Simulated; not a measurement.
# The cost of calculations on C2H3BGa

C2H3BGa has 7 atoms, and is taken here with a charge of +1 and with spin multiplicity 1. A run at the r²SCAN-D4/def2-SVP level (89 basis functions) needed 1.7 s, on 2 threads of an Intel Xeon Platinum 8259CL (Cascade Lake). Every run below took under ten seconds.

Neighbour distances: C–C 1.22 Å, B–C 1.50 Å, C–H 1.06 Å, B–H 1.16 to 1.18 Å. No bond of normal length joins C2H3B and Ga, which come within 2.82 Å. Single points, computed with an electronic-structure code. Hardware for each run: 2 threads of an Intel Xeon Platinum 8259CL (Cascade Lake).

| Method | Basis | Energy (hartree) | Wall time | Notes |
| --- | --- | --- | --- | --- |
| r²SCAN-D4 | def2-SVP (89 functions) | −2026.97611 | 1.7 s | no search from other starts |
| HF | STO-3G (36 functions) | −2001.47289 | 0.93 s |  |

No ratio is drawn from the two times, since the runs differ in settings.

The r²SCAN-D4/def2-SVP run was launched with `dft run input.yaml --threads 2 --pin off --max-ram 4350MiB --events-out events.jsonl --progress --plain --runs-dir runs`.

Times are wall-clock times, each measured once on a host shared with other jobs, which makes it rough. The times of the program are those of a development build of December 2026. Unless noted, its times include a search for a lower state from other starts. Results belong to these settings; their convergence is not shown here.
